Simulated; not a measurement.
# What r²SCAN and CCSD(T) cost for CHBMgS

CHBMgS (SMILES [CH+]1[B]2[S][Mg-]12) has 5 atoms, and is taken here as neutral and with spin multiplicity 1. A run at the CCSD(T)/def2-TZVPP level (150 basis functions) needed 50 s, on 1 thread of an Arm Neoverse V1. Every run below took under a minute.

Neighbour distances include: Mg–S 2.38 Å, B–S 1.83 Å, Mg–C 2.19 Å, Mg–B 2.18 Å. Single points, computed with an electronic-structure code. Hardware for each run: 1 thread of an Arm Neoverse V1.

| Method | Basis | Energy (hartree) | Wall time | Notes |
| --- | --- | --- | --- | --- |
| r²SCAN-D4 | def2-SVP (69 functions) | −661.44925 | 2.1 s | no search from other starts |
| HF | STO-3G (29 functions) | −652.52832 | 0.16 s |  |

No cost ratio is given, since the runs differ in settings.

Another geometry was used too. Neighbour distances include: Mg–S 2.46 Å, B–S 1.79 Å, Mg–C 2.09 Å, Mg–B 2.13 Å. Single point, computed with an electronic-structure code. Settings: def2-TZVPP (150 functions). CCSD(T) (8 frozen orbitals) took 50 s on 1 thread of an Arm Neoverse V1. Result: energy −660.93231 hartree, correlation energy −0.67572 hartree.

The CCSD(T)/def2-TZVPP run was launched with `dft run input.yaml --threads 1 --pin off --max-ram 2610MiB --events-out events.jsonl --progress --plain --runs-dir runs`.

Times are wall-clock times, each measured once on a shared host, where other jobs can slow it. The program was a development build of December 2026, and later builds may differ in speed. Unless noted, its times include a search for a lower state from other starts. Results belong to these settings; their convergence is not shown here.
